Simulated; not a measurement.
SnBi3 at 2 levels of theory: results, times and hardware

The system is a crystal of composition SnBi3. A relaxation of cell and atoms at the r²SCAN level (4 atoms, 10×10×10 k mesh) finished in 2.7 min, on 1 thread of an Arm Neoverse V1.

Starting cell: 4 atoms, space group Pm-3m, edges of 4.963 Å, angles of 90°, 30.55 Å³ per atom. Relaxations of cell and atoms, computed with an electronic-structure code. Settings: a 10×10×10 k mesh; no spin polarisation.

Method  Basis        Relaxed volume (Å³/atom)  Gap (eV)  Wall time  Hardware                   Notes
PBE     PAW, 420 eV  31.13                     none      59 s       1 thread, Arm Neoverse V2
r²SCAN  PAW, 500 eV  30.65                     none      2.7 min    1 thread, Arm Neoverse V1  also fields on a grid

No ratio is drawn from the two times, since the runs differ in hardware and settings.

The r²SCAN run was launched with:
    dft run input.yaml --threads 1 --pin off --max-ram 3072MiB --backend cpu --events-out ev --progress --plain --runs-dir out

Times are wall-clock times, each measured once on a shared host, where other jobs can slow it. The times of the program are those of a development build of December 2026. The results hold for the settings shown, and need not be converged.
